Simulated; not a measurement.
CH3Cl3Sn at 4 levels of theory: results, times and hardware

CH3Cl3Sn has 8 atoms, and is taken here as neutral and with spin multiplicity 1. A run at the CCSD(T)/def2-SVP level (109 basis functions) took 14 s, on 2 threads of an Arm Neoverse V1. Every run below took under a minute.

Neighbour distances: Sn–Cl 2.42 to 2.91 Å, C–Cl 1.80 Å, C–H 1.10 Å. Single points, run with an electronic-structure code. Settings: core potential. Each one ran with 2 threads of an Arm Neoverse V1.

Method   Basis                       Energy (hartree)  Correlation energy (hartree)  HOMO–LUMO gap (eV)  Dipole (D)  Wall time  Notes
PBE0     def2-TZVPD (258 functions)  −1634.49934       –                             5.50                2.68        16 s       also forces
MP2      def2-TZVPP (249 functions)  −1632.70260       −1.06066                      –                   –           9.6 s      20 frozen orbitals
CCSD(T)  def2-SVP (109 functions)    −1631.82968       −0.71314                      –                   –           14 s       20 frozen orbitals

No ratio to PBE0/def2-TZVPD is drawn for MP2/def2-TZVPP or CCSD(T)/def2-SVP, since the runs differ in settings.

Another geometry was used too. Neighbour distances: Sn–Cl 2.41 to 2.83 Å, C–Cl 1.76 Å, C–H 1.09 Å. Single point, computed with an electronic-structure code. Settings: def2-SVP (109 functions); no search from other starts; core potential. r²SCAN-D4 took 2.2 s on 2 threads of an Arm Neoverse V1. Result: energy −1634.43717 hartree.

The CCSD(T)/def2-SVP run was launched with:
    dft run input.yaml --threads 2 --pin off --max-ram 4350MiB --events-out events.jsonl --progress --plain --runs-dir runs

Times are wall-clock times, each measured once on a shared host, where other jobs can slow it. The times of the program are those of a development build of December 2026. Unless noted, its times include a search for a lower state from other starts. The results hold for the settings shown, and need not be converged.
